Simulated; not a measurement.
# CoN3H6: results and run times by method

CoN3H6 has 10 atoms, and is taken here as neutral and with spin multiplicity 5, which need not be its ground state. A run at the CCSD(T)/def2-TZVP level (174 basis functions) finished in 2.2 min, on 4 threads of an Intel Xeon 6975P-C (Granite Rapids), building on an earlier run.

Neighbour distances: Co–N 1.82 Å, N–H 1.02 Å. Single points, computed with an electronic-structure code. Settings: unrestricted; no search from other starts. Hardware for each run: 4 threads of an Intel Xeon 6975P-C (Granite Rapids).

| Method | Basis | Energy (hartree) | Correlation energy (hartree) | Wall time | Notes |
| --- | --- | --- | --- | --- | --- |
| PBE-D4 | def2-TZVP (174 functions) | −1550.29972 | – | 1.6 s | started from an earlier run |
| B97M-V | def2-TZVP (174 functions) | −1550.37929 | – | 5.5 s | started from an earlier run |
| r²SCAN-D4 | def2-TZVP (174 functions) | −1550.62246 | – | 3.1 s | started from an earlier run; also forces |
| HF | STO-3G (39 functions) | −1531.26420 | – | 0.20 s |  |
| HSE06-D4 | def2-TZVP (174 functions) | −1550.27073 | – | 3.1 s | started from an earlier run |
| PBE0-D4 | def2-TZVP (174 functions) | −1550.28504 | – | 3.4 s | started from an earlier run |
| RPA@PBE | def2-TZVP (174 functions) | −1549.96630 | −1.87874 | 3.3 s | 8 frozen orbitals; started from an earlier run |
| CCSD(T) | def2-TZVP (174 functions) | −1549.49388 | −1.21419 | 2.2 min | 8 frozen orbitals; started from an earlier run |

No ratio to PBE-D4/def2-TZVP is drawn for the higher levels, because of different settings or a start from an earlier run. The T1 diagnostic reaches 0.052, so coupled cluster is less dependable here than usual.

The CCSD(T)/def2-TZVP run was launched with `dft run in.yaml --threads 4 --pin off --events-out ev --progress --plain --max-ram 4787MiB`.

Times are wall-clock times, each measured once on a host shared with other jobs, which makes it rough. The times of the program are those of a development build of December 2026. The results hold for the settings shown, and need not be converged.
